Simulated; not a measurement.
# How long does r²SCAN take for C5H6N2O?

C5H6N2O (SMILES C=COc1c[nH]cn1) has 14 atoms, and is taken here as neutral and with spin multiplicity 1. A run at the r²SCAN-D4/def2-SVP level (142 basis functions) finished in 1.8 s, on 4 threads of an Arm Neoverse V1.

Neighbour distances include: C–O 1.35 to 1.37 Å, C–N 1.31 to 1.37 Å, C–C 1.32 to 1.37 Å, N–H 1.01 Å. Single points, run with an electronic-structure code. Each run used 4 threads of an Arm Neoverse V1.
- r²SCAN-D4 (def2-SVP, 142 functions; no search from other starts): 1.8 s; energy −378.34198 hartree
- HF (STO-3G, 46 functions): 0.18 s; energy −371.76518 hartree

No cost ratio is given, since the runs differ in settings.

The r²SCAN-D4/def2-SVP run was launched with `dft run input.yaml --threads 4 --pin off --max-ram 7830MiB --events-out events.jsonl --progress --plain --runs-dir runs`.

Each time is the wall time of a single run on a host shared with other jobs, which makes it rough. The program was a development build of December 2026, and later builds may differ in speed. Unless noted, its times include a search for a lower state from other starts. The results hold for the settings shown, and need not be converged.
